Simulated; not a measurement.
# BSiPNH8: results and run times by method

BSiPNH8 (SMILES BN[SiH2][PH3+]) has 12 atoms, and is taken here with a charge of +1 and with spin multiplicity 1. A run at the CCSD(T)/def2-SVP level (104 basis functions) took 6.0 s, on 2 threads of an Intel Xeon Platinum 8259CL (Cascade Lake).

Neighbour distances include: Si–P 2.39 Å, Si–N 1.73 Å, B–N 1.43 Å, P–H 1.42 Å. Single points, computed with an electronic-structure code. Each run used 2 threads of an Intel Xeon Platinum 8259CL (Cascade Lake).
- MP2 (def2-TZVPP, 258 functions; 12 frozen orbitals): 9.3 s; energy −713.92169 hartree, correlation energy −0.58427 hartree
- CCSD(T) (def2-SVP, 104 functions; 12 frozen orbitals): 6.0 s; energy −713.56675 hartree, correlation energy −0.54992 hartree

No ratio is drawn from the two times, since the runs differ in settings.

Another geometry was used too. Neighbour distances include: Si–P 2.35 Å, Si–N 1.72 Å, B–N 1.41 Å, P–H 1.38 Å. Single point, computed with an electronic-structure code. Settings: def2-SVP (104 functions); no search from other starts. r²SCAN-D4 took 1.7 s on 2 threads of an Intel Xeon Platinum 8259CL (Cascade Lake). Result: energy −714.66281 hartree, HOMO–LUMO gap 6.04 eV.

The CCSD(T)/def2-SVP run was launched with `dft run input.yaml --threads 2 --pin off --max-ram 4350MiB --events-out events.jsonl --progress --plain --runs-dir runs`.

Times are wall-clock times, each measured once on a host shared with other jobs, which makes it rough. The program was a development build of December 2026, and later builds may differ in speed. Unless noted, its times include a search for a lower state from other starts. The results hold for the settings shown, and need not be converged.
